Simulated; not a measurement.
# What r²SCAN and CCSD(T) cost for CH4BFN

CH4BFN (SMILES [CH2]NBF) has 8 atoms, and is taken here as neutral and with spin multiplicity 2. A run at the CCSD(T)/def2-SVP level (76 basis functions) finished in 34 s, on 1 thread of an AMD EPYC (Zen 3). Every run below took under a minute.

Neighbour distances include: B–F 1.34 Å, C–N 1.38 Å, B–N 1.41 Å, N–H 1.02 Å. Single points, run with an electronic-structure code. Settings: unrestricted. Hardware for each run: 1 thread of an AMD EPYC (Zen 3).
- PBE0 (def2-TZVPD, 187 functions; also forces): 20 s; energy −219.84472 hartree, dipole 2.25 D
- MP2 (def2-TZVPP, 180 functions; 4 frozen orbitals): 13 s; energy −219.62046 hartree, correlation energy −0.70173 hartree
- CCSD(T) (def2-SVP, 76 functions; 4 frozen orbitals): 34 s; energy −219.25888 hartree, correlation energy −0.60095 hartree

No ratio to PBE0/def2-TZVPD is drawn for MP2/def2-TZVPP or CCSD(T)/def2-SVP, since the runs differ in settings.

Another geometry was used too. Neighbour distances include: B–F 1.34 Å, C–N 1.36 Å, B–N 1.41 Å, N–H 1.01 Å. Single point, computed with an electronic-structure code. Settings: def2-SVP (76 functions); unrestricted; no search from other starts. r²SCAN-D4 took 6.6 s on 1 thread of an AMD EPYC (Zen 3). Result: energy −219.71565 hartree.

The CCSD(T)/def2-SVP run was launched with `dft run input.yaml --threads 1 --pin off --max-ram 2610MiB --events-out events.jsonl --progress --plain --runs-dir runs`.

Each time is the wall time of a single run on a host shared with other jobs, which makes it rough. The times of the program are those of a development build of December 2026. Unless noted, its times include a search for a lower state from other starts. The results hold for the settings shown, and need not be converged.
